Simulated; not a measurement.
# MgSn at 3 levels of theory: results, times and hardware

The system is a crystal of composition MgSn. A run at the r²SCAN level (2 atoms, 10×10×10 k mesh) finished in 15 s, on 1 thread of an Arm Neoverse V1.

Cell: 2 atoms, space group Pm-3m, edges of 3.623 Å, angles of 90°, 23.78 Å³ per atom. Single points with forces and stress, computed with an electronic-structure code. Settings: no spin polarisation.
- LDA (plane waves to 520 eV with PAW; 6×6×6 mesh): 2.5 s on 1 thread of an Arm Neoverse N1; no gap, pressure −1.9 GPa
- PBEsol (plane waves to 520 eV with PAW; 6×6×6 mesh): 2.6 s on 1 thread of an Arm Neoverse N1; no gap, pressure −0.2 GPa
- r²SCAN (plane waves to 500 eV with PAW; 10×10×10 mesh; also Bader charges and fields on a grid): 15 s on 1 thread of an Arm Neoverse V1; no gap, pressure 0.1 GPa

No ratio to LDA is drawn for r²SCAN, since the runs differ in hardware and settings.

Starting cell: 2 atoms, space group Pm-3m, edges of 3.705 Å, angles of 90°, 25.43 Å³ per atom. Relaxation of cell and atoms, computed with an electronic-structure code. Settings: plane waves to 500 eV with PAW; a 12×12×12 k mesh; no spin polarisation. r²SCAN took 56 s on 1 thread of an Intel Xeon at 2.5 GHz (Skylake/Cascade Lake). Result: relaxed volume 23.69 Å³/atom, no gap.

The r²SCAN (single point) run was launched with `dft run input.yaml --threads 1 --pin off --max-ram 2560MiB --backend cpu --events-out ev --progress --plain --runs-dir out`.

Each time is the wall time of a single run on a shared host, where other jobs can slow it. The times of the program are those of a development build of December 2026. The results hold for the settings shown, and need not be converged.
